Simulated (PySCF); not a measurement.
# The cost of calculations on RbBCl3

RbBCl3 has 5 atoms, and is taken here with a charge of +1 and with spin multiplicity 1. A run at the PBE0-D3(BJ)/def2-TZVP level (175 basis functions) needed 8.3 s in PySCF, on 1 thread of an Arm Neoverse N1.

Neighbour distances: Rb–Cl 3.42 Å, B–Cl 1.71 to 1.76 Å. Single points, computed with PySCF 2.14.0 (with in-house routines). Settings: def2-TZVP (175 functions); density fitting; core potential. Each one ran with 1 thread of an Arm Neoverse N1.
- BLYP-D3(BJ): 14 s; energy −1429.52358 hartree, HOMO–LUMO gap 5.11 eV
- OPBE: 15 s; energy −1429.56163 hartree, HOMO–LUMO gap 5.25 eV
- TPSS-D3(BJ): 25 s; energy −1429.63898 hartree, HOMO–LUMO gap 5.33 eV
- PBE0-D3(BJ): 8.3 s; energy −1429.08063 hartree, HOMO–LUMO gap 7.45 eV

On like hardware and at like settings, PBE0-D3(BJ) took about 0.58 times as long as BLYP-D3(BJ). A ratio under one can come from fewer iterations or a quieter host. No ratio to BLYP-D3(BJ) is drawn for TPSS-D3(BJ), since the runs differ in settings.

Each time is the wall time of a single run on a host shared with other jobs, which makes it rough. Results belong to these settings; their convergence is not shown here.
